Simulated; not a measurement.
# The cost of calculations on ZnAlNF

ZnAlNF has 4 atoms, and is taken here with a charge of −1 and with spin multiplicity 1. A run at the CCSD(T)/def2-SVPD level (101 basis functions) needed 25 s, on 1 thread of an Intel Xeon Platinum 8259CL (Cascade Lake). Every run below took under a minute.

Neighbour distances: Zn–N 1.87 Å, Al–F 1.72 Å, Al–N 1.71 Å. Single points, computed with an electronic-structure code. Each run used 1 thread of an Intel Xeon Platinum 8259CL (Cascade Lake).

| Method | Basis | Energy (hartree) | Correlation energy (hartree) | HOMO–LUMO gap (eV) | Wall time | Notes |
| --- | --- | --- | --- | --- | --- | --- |
| PBE0 | def2-TZVPD (171 functions) | −2176.03561 | – | 2.06 | 9.9 s | also forces |
| MP2 | def2-TZVPPD (192 functions) | −2175.10382 | −1.41602 | – | 16 s | 12 frozen orbitals |
| CCSD(T) | def2-SVPD (101 functions) | −2174.04344 | −0.86504 | – | 25 s | 12 frozen orbitals |

No ratio to PBE0/def2-TZVPD is drawn for MP2/def2-TZVPPD or CCSD(T)/def2-SVPD, since the runs differ in settings.

Another geometry was used too. Neighbour distances: Zn–N 1.89 Å, Al–F 1.78 Å, Al–N 1.69 Å. Single point, run with an electronic-structure code. Settings: def2-SVPD (101 functions); no search from other starts. r²SCAN-D4 took 2.7 s on 1 thread of an Intel Xeon Platinum 8259CL (Cascade Lake). Result: energy −2175.93529 hartree.

The CCSD(T)/def2-SVPD run was launched with `dft run input.yaml --threads 1 --pin off --max-ram 2610MiB --events-out events.jsonl --progress --plain --runs-dir runs`.

Times are wall-clock times, each measured once on a shared host, where other jobs can slow it. The program was a development build of December 2026, and later builds may differ in speed. Unless noted, its times include a search for a lower state from other starts. The results hold for the settings shown, and need not be converged.
